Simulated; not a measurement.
# The cost of calculations on C2H8ClNO2Zr

C2H8ClNO2Zr (SMILES C[O][Zr]([NH2])([Cl])[O]C) has 15 atoms, and is taken here as neutral and with spin multiplicity 1. A run at the CCSD(T)/def2-TZVPP level (365 basis functions) took 30 s, on one NVIDIA H100 GPU and 2 threads of an AMD EPYC 7R13 (Zen 3).

Neighbour distances include: Zr–Cl 2.39 Å, Zr–O 1.91 Å, Zr–N 2.03 Å, C–O 1.39 Å. Single points, computed with an electronic-structure code. Settings: core potential. Each one ran with one NVIDIA H100 GPU and 2 threads of an AMD EPYC 7R13 (Zen 3).

| Method | Basis | Energy (hartree) | Correlation energy (hartree) | HOMO–LUMO gap (eV) | Dipole (D) | Wall time | Notes |
| --- | --- | --- | --- | --- | --- | --- | --- |
| BLYP-D4 | def2-TZVPP (365 functions) | −793.77580 | – | 4.85 | – | 12 s |  |
| revPBE-D4 | def2-TZVPP (365 functions) | −793.75670 | – | 4.87 | – | 7.5 s |  |
| B97M-V | def2-TZVPP (365 functions) | −793.70283 | – | 5.44 | – | 8.5 s |  |
| r²SCAN-D4 | def2-TZVPP (365 functions) | −793.70941 | – | 5.36 | 3.63 | 12 s | also forces |
| HSE06-D4 | def2-TZVPP (365 functions) | −793.36017 | – | 6.33 | – | 10 s |  |
| PBE0-D4 | def2-TZVPP (365 functions) | −793.38413 | – | 7.09 | – | 10 s |  |
| ωB97X-V | def2-TZVPP (365 functions) | −793.67200 | – | 11.04 | – | 11 s |  |
| PBE-QIDH | def2-TZVPP (365 functions) | −793.19686 | – | – | – | 17 s | 10 frozen orbitals |
| MP2 | def2-QZVPP (676 functions) | −792.74396 | −1.72648 | – | – | 19 s | 10 frozen orbitals |
| RPA@PBE | def2-TZVPP (365 functions) | −793.37085 | −2.48675 | – | – | 11 s | 10 frozen orbitals |
| CCSD(T) | def2-TZVPP (365 functions) | −792.67560 | −1.68894 | – | – | 30 s | 10 frozen orbitals |

No ratio to BLYP-D4/def2-TZVPP is drawn for the higher levels, because of different settings or a GPU on a shared host. A busy host probably lengthened several of these runs.

The CCSD(T)/def2-TZVPP run was launched with `dft run in.yaml --threads 2 --pin off --events-out ev --progress --plain --max-ram 32768MiB --backend cuda --devices 0, --max-vram 18GiB`.

Each time is the wall time of a single run on a shared host, where other jobs can slow it. Other jobs may have used the GPU too. The times of the program are those of a development build of December 2026. Unless noted, its times include a search for a lower state from other starts. Results belong to these settings; their convergence is not shown here.
